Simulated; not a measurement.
# What PBEsol and r²SCAN cost for Al48O71Cl

The system is a supercell of composition Al48O71Cl. A run at the r²SCAN level (120 atoms, 1×1×1 shifted k mesh) needed 33 s, on one NVIDIA H100 GPU and 4 threads of an AMD EPYC 7R13 (Zen 3).

Cell: 120 atoms, edges of 9.548, 9.548 and 13.014 Å, angles of 90°, 90° and 120°, 8.56 Å³ per atom. Single point with forces, populations and analysis of states, run with an electronic-structure code. Settings: plane waves to 500 eV with PAW; a 1×1×1 shifted k mesh; spin-polarised; symmetry off. r²SCAN took 33 s on one NVIDIA H100 GPU and 4 threads of an AMD EPYC 7R13 (Zen 3). Result: no gap, largest force 0.139 eV/Å.

Starting cell: 120 atoms, edges of 9.548, 9.548 and 13.014 Å, angles of 90°, 90° and 120°, 8.56 Å³ per atom. Its atoms' positions may differ from those above. Relaxation of the atoms, run with an electronic-structure code. Further output: populations. Settings: plane waves to 420 eV with PAW; a 1×1×1 shifted k mesh; spin-polarised; symmetry off. PBEsol took 43 s on one NVIDIA H100 GPU and 4 threads of an AMD EPYC 7R13 (Zen 3). Result: no gap.

The r²SCAN run was launched with `dft run in.yaml --threads 4 --pin off --max-ram 61750MiB --runs-dir r --events-out ev --progress --plain --backend cuda --devices 0, --max-vram 37GiB`.

Times are wall-clock times, each measured once on a shared host, where other jobs can slow it. Other jobs may have used the GPU too. The program was a development build of December 2026, and later builds may differ in speed. With spin, its times can include a search for a lower state. The 1×1×1 mesh is coarse, and a denser one would cost more. Some runs may not have reached the lowest state. The results hold for the settings shown, and need not be converged.
